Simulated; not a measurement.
# SrAgSF at 4 levels of theory: results, times and hardware

The system is a crystal of composition SrAgSF. A run at the HSE06 level (8 atoms, 4×4×2 k mesh) finished in 66 s, on 4 threads of an Arm Neoverse V1. Every run below took under five minutes.

Cell: 8 atoms, space group P4/nmm, edges of 4.067, 4.067 and 9.111 Å, angles of 90°, 18.84 Å³ per atom. Single points with forces, stress and bands on a path, computed with an electronic-structure code. Settings: no spin polarisation. Each run used 4 threads of an Arm Neoverse V1.
- PBE (plane waves to 420 eV with PAW; 6×6×4 mesh; also fields on a grid): 9.9 s; gap 1.26 eV, pressure 1.6 GPa, largest force 0.174 eV/Å
- r²SCAN (plane waves to 500 eV with PAW; 6×6×4 mesh): 11 s; gap 1.70 eV, pressure 0.0 GPa, largest force 0.001 eV/Å
- HSE06 (plane waves to 420 eV with PAW; 4×4×2 mesh): 66 s; gap 2.32 eV, pressure 0.5 GPa, largest force 0.094 eV/Å
- PBE0 (plane waves to 420 eV with PAW; 4×4×2 mesh; also fields on a grid): 64 s; gap 3.02 eV, pressure 0.4 GPa, largest force 0.087 eV/Å

No ratio to PBE is drawn for r²SCAN, HSE06 or PBE0, since the runs differ in settings.

Starting cell: 8 atoms, space group P4/nmm, edges of 4.108, 4.108 and 9.139 Å, angles of 90°, 19.28 Å³ per atom. Relaxation of cell and atoms, run with an electronic-structure code. Settings: plane waves to 500 eV with PAW; a 6×6×4 k mesh; no spin polarisation. r²SCAN took 47 s on 4 threads of an Arm Neoverse V1. Result: relaxed volume 18.84 Å³/atom, gap 1.70 eV.

The HSE06 run was launched with `dft run input.yaml --threads 4 --pin off --max-ram 5529MiB --backend cpu --events-out ev --progress --plain --runs-dir out`.

Each time is the wall time of a single run on a shared host, where other jobs can slow it. The program was a development build of December 2026, and later builds may differ in speed. Gaps are read on the k mesh, which can miss the band edges. The results hold for the settings shown, and need not be converged.
